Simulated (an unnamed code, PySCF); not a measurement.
# The cost of calculations on C2H4F4

C2H4F4 (SMILES CF.FC(F)F) has 10 atoms, and is taken here as neutral and with spin multiplicity 1. A run at the B2PLYP/def2-QZVPD level (522 basis functions) needed 31 s in the unnamed code, on 4 threads of an Arm Neoverse V1.

Neighbour distances: C–F 1.33 to 1.37 Å, C–H 1.09 to 1.10 Å. No bond of normal length joins CHF3 and CH3F, which come within 2.46 Å. NMR calculation with field gradients, computed with PySCF 2.14.0 (with in-house routines). Settings: pcSseg-1 (122 functions); density fitting; PBE0. Result: mean C shielding 87.5 ppm, mean H shielding 26.53 ppm, HOMO–LUMO gap 11.68 eV.

Another geometry was used too. Neighbour distances: C–F 1.33 to 1.38 Å, C–H 1.10 Å. No bond of normal length joins CH3F and CHF3, which come within 2.39 Å. Single point, computed with the unnamed code. Settings: def2-QZVPD (522 functions). B2PLYP (6 frozen orbitals) took 31 s on 4 threads of an Arm Neoverse V1. Result: energy −477.97714 hartree.

The B2PLYP/def2-QZVPD run was launched with `dft run input.yaml --threads 4 --pin off --max-ram 10800MiB --backend cpu --events-out ev --progress --plain --runs-dir out`.

Each time is the wall time of a single run on a host shared with other jobs, which makes it rough. The times of the unnamed code are those of a development build of December 2026. Unless noted, its times include a search for a lower state from other starts. The results hold for the settings shown, and need not be converged.
